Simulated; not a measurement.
What r²SCAN and CCSD(T) cost for C2H3F3O

C2H3F3O (SMILES COC(F)(F)F) has 9 atoms, and is taken here as neutral and with spin multiplicity 1. A run at the CCSD(T)/def2-SVP level (99 basis functions) took 19 s, on 2 threads of an Intel Xeon at 2.5 GHz (Skylake/Cascade Lake). Every run below took under a minute.

Neighbour distances: C–F 1.34 to 1.36 Å, C–O 1.35 to 1.43 Å, C–H 1.10 to 1.11 Å. Single points, computed with an electronic-structure code. Each run used 2 threads of an Intel Xeon at 2.5 GHz (Skylake/Cascade Lake).

Method   Basis                       Energy (hartree)  Correlation energy (hartree)  HOMO–LUMO gap (eV)  Dipole (D)  Wall time  Notes
PBE0     def2-SVPD (156 functions)   −452.01380        –                             10.20               2.51        6.9 s      also forces
MP2      def2-TZVPP (228 functions)  −452.17687        −1.30871                      –                   –           10 s       6 frozen orbitals
CCSD(T)  def2-SVP (99 functions)     −451.36984        −1.05496                      –                   –           19 s       6 frozen orbitals

No ratio to PBE0/def2-SVPD is drawn for MP2/def2-TZVPP or CCSD(T)/def2-SVP, since the runs differ in settings.

Another geometry was used too. Neighbour distances: C–F 1.33 to 1.35 Å, C–O 1.32 to 1.43 Å, C–H 1.09 Å. Single point, computed with an electronic-structure code. Settings: def2-SVP (99 functions); no search from other starts. r²SCAN-D4 took 2.4 s on 2 threads of an Intel Xeon at 2.5 GHz (Skylake/Cascade Lake). Result: energy −452.22763 hartree.

The CCSD(T)/def2-SVP run was launched with:
    dft run input.yaml --threads 2 --pin off --max-ram 4350MiB --events-out events.jsonl --progress --plain --runs-dir runs

Times are wall-clock times, each measured once on a host shared with other jobs, which makes it rough. The times of the program are those of a development build of December 2026. Unless noted, its times include a search for a lower state from other starts. The results hold for the settings shown, and need not be converged.
